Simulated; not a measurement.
# How long does PBE0 take for C12H18OS?

C12H18OS (SMILES CC(=O)SC12CC3CC(CC(C3)C1)C2) has 32 atoms, and is taken here as neutral and with spin multiplicity 3, which need not be its ground state. A run at the PBE0-D4/def2-SVP level (290 basis functions) took 1.7 min, on 4 threads of an Arm Neoverse V2.

Neighbour distances: C–S 1.78 to 1.84 Å, C–O 1.20 Å, C–C 1.51 to 1.54 Å, C–H 1.10 Å. Single points, computed with an electronic-structure code. Settings: def2-SVP (290 functions); unrestricted; no search from other starts. Each one ran with 4 threads of an Arm Neoverse V2.
- PBE-D4 (started from an earlier run): 49 s; energy −940.06740 hartree
- PBE0-D4: 1.7 min; energy −940.17896 hartree

No ratio is drawn from the two times, since the runs differ in settings.

The PBE0-D4 run was launched with `dft run in.yaml --threads 4 --pin off --events-out ev --progress --plain --max-ram 6963MiB`.

Each time is the wall time of a single run on a shared host, where other jobs can slow it. The times of the program are those of a development build of December 2026. Results belong to these settings; their convergence is not shown here.
